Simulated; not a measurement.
# Timings for WH5F2: PBE and B3LYP

WH5F2 has 8 atoms, and is taken here as neutral and with spin multiplicity 2. A geometry optimisation at the B3LYP-D4/def2-SVP level (85 basis functions) needed 4.1 min, on 2 threads of an Intel Xeon Platinum 8259CL (Cascade Lake). Every run below took under five minutes.

Neighbour distances at the start: W–F 1.87 to 1.88 Å, W–H 1.70 to 2.09 Å. No bond of normal length joins WH4F2 and H, which come within 2.13 Å. Geometry optimisation, run with an electronic-structure code. Settings: def2-SVP (85 functions); unrestricted; core potential. B3LYP-D4 took 4.1 min on 2 threads of an Intel Xeon Platinum 8259CL (Cascade Lake). Result: energy −269.66051 hartree, dipole 1.51 D.

Neighbour distances at the start: W–F 1.88 to 1.89 Å, W–H 1.72 to 2.06 Å. No bond of normal length joins WH4F2 and H, which come within 2.13 Å. Geometry optimisation, computed with an electronic-structure code. Settings: def2-mTZVP (89 functions); unrestricted; core potential. PBE took 50 s on 4 threads of an Arm Neoverse V1. Result: energy −269.59737 hartree, dipole 1.75 D.

⟨S²⟩ of the unrestricted determinant reaches 1.76, against 0.75 for a pure spin state.

The B3LYP-D4/def2-SVP run was launched with `dft run input.yaml --threads 2 --pin off --max-ram 3072MiB --backend cpu --events-out ev --progress --plain --runs-dir out`.

Each time is the wall time of a single run on a host shared with other jobs, which makes it rough. The times of the program are those of a development build of December 2026. Unless noted, its times include a search for a lower state from other starts. The results hold for the settings shown, and need not be converged.
